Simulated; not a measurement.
C2H2OSn at 2 levels of theory: results, times and hardware

C2H2OSn (SMILES O=C=[CH][SnH]) has 6 atoms, and is taken here as neutral and with spin multiplicity 3, which need not be its ground state. A run at the PBE0/def2-TZVPD level (188 basis functions) needed 8.7 s, on 2 threads of an Intel Xeon at 2.7 GHz. Every run below took under ten seconds.

Neighbour distances include: Sn–C 2.15 Å, C–O 1.17 Å, C–C 1.32 Å, Sn–H 1.78 Å. Single point, computed with an electronic-structure code. Settings: def2-TZVPD (188 functions); unrestricted; core potential. PBE0 took 8.7 s on 2 threads of an Intel Xeon at 2.7 GHz. Result: energy −366.71779 hartree.

Another geometry was used too. Neighbour distances include: Sn–C 2.19 Å, C–O 1.16 Å, C–C 1.29 Å, Sn–H 1.81 Å. Single point, run with an electronic-structure code. Settings: def2-SVP (78 functions); unrestricted; no search from other starts; core potential. r²SCAN-D4 took 1.9 s on 2 threads of an Intel Xeon at 2.7 GHz. Result: energy −366.70466 hartree.

The PBE0/def2-TZVPD run was launched with:
    dft run input.yaml --threads 2 --pin off --max-ram 4350MiB --events-out events.jsonl --progress --plain --runs-dir runs

Times are wall-clock times, each measured once on a host shared with other jobs, which makes it rough. The program was a development build of December 2026, and later builds may differ in speed. Unless noted, its times include a search for a lower state from other starts. Results belong to these settings; their convergence is not shown here.
